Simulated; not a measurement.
# BBr3 at 2 levels of theory: results, times and hardware

The system is a crystal of composition BBr3. A relaxation of cell and atoms at the r²SCAN level (8 atoms, 3×3×3 k mesh) finished in 77 s, on 1 thread of an Arm Neoverse V2. Every run below took under five minutes.

Starting cell: 8 atoms, space group R-3c, edges of 7.206 Å, angles of 58.7°, 32.08 Å³ per atom. Relaxations of cell and atoms, computed with an electronic-structure code. Settings: a 3×3×3 k mesh; no spin polarisation.

| Method | Basis | Relaxed volume (Å³/atom) | Gap (eV) | Wall time | Hardware |
| --- | --- | --- | --- | --- | --- |
| PBE | PAW, 420 eV | 21.87 | 0.64 | 40 s | 1 thread, Intel Xeon Platinum 8259CL (Cascade Lake) |
| r²SCAN | PAW, 500 eV | 21.43 | 0.76 | 77 s | 1 thread, Arm Neoverse V2 |

No cost ratio is given, since the runs differ in hardware and settings.

The r²SCAN run was launched with `dft run input.yaml --threads 1 --pin off --max-ram 3072MiB --backend cpu --events-out ev --progress --plain --runs-dir out`.

Each time is the wall time of a single run on a shared host, where other jobs can slow it. The program was a development build of December 2026, and later builds may differ in speed. Gaps are read on the k mesh, which can miss the band edges. Results belong to these settings; their convergence is not shown here.
